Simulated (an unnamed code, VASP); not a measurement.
# How long does r²SCANh take for Si16C15?

The system is a supercell of composition Si16C15 with a charge of −1 per cell. A run at the r²SCANh level (31 atoms, 1×1×1 shifted k mesh) took 12 min in VASP, with 1 MPI rank on an Intel Xeon.

Cell: 31 atoms, edges of 6.188, 6.188 and 10.129 Å, angles of 90°, 90° and 120°, 10.83 Å³ per atom. Single points with forces, run with the unnamed code. Settings: a 1×1×1 shifted k mesh; spin-polarised; total moment held. Each one ran with one NVIDIA H100 GPU and 2 threads of an AMD EPYC 7R13 (Zen 3).
- LDA (plane waves to 420 eV with PAW (an earlier set)): gap 0.36 eV, largest force 0.221 eV/Å, net moment 1.00 μB
- PBE (plane waves to 550 eV with PAW (an earlier set)): gap 0.54 eV, largest force 0.029 eV/Å, net moment 1.00 μB
- r²SCAN (plane waves to 500 eV with PAW (an earlier set)): gap 0.96 eV, largest force 0.204 eV/Å, net moment 1.00 μB

No ratio to PBE is drawn for r²SCAN, since the runs differ in settings.

Cell: 31 atoms, edges of 6.188, 6.188 and 10.129 Å, angles of 90°, 90° and 120°, 10.83 Å³ per atom. Its atoms' positions may differ from those above. Single points with forces, stress, populations and fields on a grid, run with VASP 6.6.1. Settings: a 1×1×1 shifted k mesh; spin-polarised; symmetry off; total moment held. Hardware for each run: 1 MPI rank on an Intel Xeon.
- PBE (plane waves to 520 eV with PAW (C, Si)): 2.2 min; largest force 0.024 eV/Å, net moment 1.00 μB
- r²SCANh (plane waves to 580 eV with PAW (C, Si); PRECFOCK = Fast): 12 min; largest force 0.279 eV/Å, net moment 1.00 μB

No cost ratio is given, since the runs differ in settings. The time of r²SCANh includes a first step with PBE, which took 2.1 min.

Another structure of this composition, at the start: 31 atoms, edges of 6.155, 6.155 and 10.077 Å, angles of 90°, 90° and 120°, 10.67 Å³ per atom. Relaxation of the atoms, computed with the unnamed code. Further output: populations. Settings: plane waves to 500 eV with PAW; a 2×2×2 k mesh; spin-polarised; r²SCAN. Result: no gap, net moment 0.50 μB.

Each step of the r²SCANh run was launched with `mpirun -np 1 vasp_std > vasp.out`.

Times are wall-clock times, each measured once on a shared host, where other jobs can slow it. The unnamed code was a development build of December 2026. Gaps lie between the cell's highest filled and lowest empty level on the k mesh. The 1×1×1 and 2×2×2 meshes are coarse, and a denser one would cost more. Some runs may not have reached the lowest state. Results belong to these settings; their convergence is not shown here.
